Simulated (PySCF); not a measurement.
# What ωB97X and PBE0 cost for C8H9NS

C8H9NS (SMILES CC(=S)Nc1ccccc1) has 19 atoms, and is taken here as neutral and with spin multiplicity 1. An NMR calculation at the PBE0/pcSseg-1 level (222 basis functions) took 37 s in PySCF, on 1 thread of an Arm Neoverse V1. Every run below took under a minute.

Neighbour distances include: C–S 1.66 Å, C–N 1.35 to 1.41 Å, C–C 1.39 to 1.50 Å, N–H 1.02 Å. NMR calculation, run with PySCF 2.14.0 (with in-house routines). Settings: pcSseg-1 (222 functions); density fitting. PBE0 took 37 s on 1 thread of an Arm Neoverse V1. Result: mean C shielding 54.0 ppm, mean H shielding 25.44 ppm, HOMO–LUMO gap 4.70 eV.

The geometry is the same as above. Single point, run with PySCF 2.14.0 (with in-house routines). Settings: ma-def2-SVP (229 functions); density fitting. ωB97X-D3(BJ) took 22 s on 1 thread of an Arm Neoverse V1. Result: energy −763.02919 hartree, HOMO–LUMO gap 9.01 eV, dipole 5.01 D.

Each time is the wall time of a single run on a host shared with other jobs, which makes it rough. Results belong to these settings; their convergence is not shown here.
